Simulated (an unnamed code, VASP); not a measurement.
# What HSE06 cost for Be20Zn4O24

The system is an interface cell of composition Be20Zn4O24. A run at the HSE06 level (48 atoms, 3×4×1 k mesh) took 16 s in the unnamed code, on one NVIDIA GB200 GPU and 8 threads of an Arm Neoverse V2.

Cell: 48 atoms, edges of 5.215, 3.230 and 27.034 Å, angles of 90°. Single points with forces, populations and analysis of states, computed with the unnamed code. Settings: a 3×4×1 k mesh; no spin polarisation. Hardware for each run: one NVIDIA GB200 GPU and 8 threads of an Arm Neoverse V2.
- r²SCAN (plane waves to 500 eV with PAW): 2.4 s; gap 2.79 eV, largest force 0.128 eV/Å
- HSE06 (plane waves to 420 eV with PAW): 16 s; gap 4.10 eV, largest force 0.224 eV/Å

No ratio is drawn from the two times, since the runs differ in settings.

Another structure of this composition: 48 atoms, edges of 5.215, 3.230 and 25.427 Å, angles of 90°. Single point with forces, stress and fields on a grid, run with VASP 6.6.1. Settings: plane waves to 520 eV with PAW (Be, O, Zn); a 4×6×1 k mesh; no spin polarisation. PBEsol result: gap 1.96 eV, largest force 20.103 eV/Å.

The forces show that the atoms are well away from equilibrium.

The HSE06 run was launched with `dft run in.yaml --threads 8 --pin off --max-ram 118750MiB --runs-dir r --events-out ev --progress --plain --backend cuda --devices 0, --max-vram 170GiB`.

Times are wall-clock times, each measured once on a host shared with other jobs, which makes it rough. Other jobs may have used the GPU too. The times of the unnamed code are those of a development build of December 2026. Gaps lie between the cell's highest filled and lowest empty level on the k mesh. The results hold for the settings shown, and need not be converged.
